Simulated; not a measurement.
# Timings for C3H3LiMg: HF and r²SCAN

C3H3LiMg has 8 atoms, and is taken here as neutral and with spin multiplicity 1. A run at the r²SCAN-D4/def2-SVP level (84 basis functions) finished in 1.9 s, on 2 threads of an Arm Neoverse V1.

Neighbour distances include: Mg–C 2.26 Å, Li–Mg 2.41 Å, C–C 1.33 to 1.56 Å, Li–C 2.37 to 2.45 Å. Single points, run with an electronic-structure code. Hardware for each run: 2 threads of an Arm Neoverse V1.
- r²SCAN-D4 (def2-SVP, 84 functions; no search from other starts): 1.9 s; energy −323.32382 hartree
- HF (STO-3G, 32 functions): 0.14 s; energy −318.27213 hartree

No cost ratio is given, since the runs differ in settings.

The r²SCAN-D4/def2-SVP run was launched with `dft run input.yaml --threads 2 --pin off --max-ram 4350MiB --events-out events.jsonl --progress --plain --runs-dir runs`.

Each time is the wall time of a single run on a host shared with other jobs, which makes it rough. The times of the program are those of a development build of December 2026. Unless noted, its times include a search for a lower state from other starts. Results belong to these settings; their convergence is not shown here.
